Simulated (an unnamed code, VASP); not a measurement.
# What r²SCAN cost for Nb2GeSb4

The system is a crystal of composition Nb2GeSb4. A relaxation of cell and atoms at the r²SCAN+rVV10 level (7 atoms, 6×6×6 k mesh) finished in 2.1 min in the unnamed code, on 4 threads of an Arm Neoverse V2.

Starting cell: 7 atoms, space group I4/mmm, edges of 7.790 Å, angles of 140.4°, 140.4° and 57.3°, 27.26 Å³ per atom. Relaxation of cell and atoms, run with the unnamed code. Further output: fields on a grid. Settings: plane waves to 500 eV with PAW; a 6×6×6 k mesh; no spin polarisation. r²SCAN+rVV10 took 2.1 min on 4 threads of an Arm Neoverse V2. Result: relaxed volume 27.95 Å³/atom, no gap.

The cell is the same as at the start above. Single point with forces, stress and fields on a grid, run with VASP 6.6.1. Settings: plane waves to 500 eV with PAW (Ge_d, Nb_sv, Sb); a 6×6×6 k mesh; no spin polarisation; PBEsol. Result: no gap, pressure 0.0 GPa, largest force 0.017 eV/Å.

The r²SCAN+rVV10 run was launched with `dft run input.yaml --threads 4 --pin off --max-ram 4608MiB --backend cpu --events-out ev --progress --plain --runs-dir out`.

Each time is the wall time of a single run on a host shared with other jobs, which makes it rough. The times of the unnamed code are those of a development build of December 2026. Results belong to these settings; their convergence is not shown here.
